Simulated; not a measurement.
# Timings for CH6MgSi: HF and r²SCAN

CH6MgSi (SMILES [CH3][MgH-][SiH2+]) has 9 atoms, and is taken here as neutral and with spin multiplicity 1. A run at the r²SCAN-D4/def2-SVP level (80 basis functions) took 4.2 s, on 1 thread of an Intel Xeon at 2.5 GHz (Skylake/Cascade Lake).

Neighbour distances include: Mg–Si 2.67 Å, Mg–C 2.11 Å, Si–H 1.50 Å, Mg–H 1.73 Å. Single points, computed with an electronic-structure code. Each run used 1 thread of an Intel Xeon at 2.5 GHz (Skylake/Cascade Lake).

| Method | Basis | Energy (hartree) | Wall time | Notes |
| --- | --- | --- | --- | --- |
| r²SCAN-D4 | def2-SVP (80 functions) | −530.89548 | 4.2 s | no search from other starts |
| HF | STO-3G (29 functions) | −523.49006 | 0.37 s |  |

No ratio is drawn from the two times, since the runs differ in settings.

The r²SCAN-D4/def2-SVP run was launched with `dft run input.yaml --threads 1 --pin off --max-ram 2610MiB --events-out events.jsonl --progress --plain --runs-dir runs`.

Each time is the wall time of a single run on a shared host, where other jobs can slow it. The program was a development build of December 2026, and later builds may differ in speed. Unless noted, its times include a search for a lower state from other starts. The results hold for the settings shown, and need not be converged.
